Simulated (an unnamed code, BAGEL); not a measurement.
# The cost of calculations on C3H4F2

C3H4F2 has 9 atoms, and is taken here with a charge of +1 and with spin multiplicity 2. A run at the PBE0/def2-TZVPD level (227 basis functions) took 20 s in the unnamed code, on 1 thread of an Arm Neoverse V1. Every run below took under a minute.

Neighbour distances: C–F 1.35 Å, C–C 1.33 to 1.49 Å, C–H 1.09 to 1.10 Å. Single point, run with the unnamed code. Settings: def2-TZVPD (227 functions); unrestricted. PBE0 took 20 s on 1 thread of an Arm Neoverse V1. Result: energy −315.78496 hartree.

Another geometry was used too. Neighbour distances: C–F 1.35 to 1.36 Å, C–C 1.32 to 1.49 Å, C–H 1.08 to 1.10 Å. Single point, run with BAGEL 1.2.2. Settings: def2-SVP (90 functions); restricted open-shell; density fitting with qzvpp-jkfit. HF took 3.3 s on 1 thread of an Arm Neoverse V1. Result: energy −314.18501 hartree.

The PBE0/def2-TZVPD run was launched with `dft run input.yaml --threads 1 --pin off --max-ram 2610MiB --events-out events.jsonl --progress --plain --runs-dir runs`.

Each time is the wall time of a single run on a host shared with other jobs, which makes it rough. The unnamed code was a development build of December 2026, and later builds may differ in speed. Unless noted, its times include a search for a lower state from other starts. The results hold for the settings shown, and need not be converged.
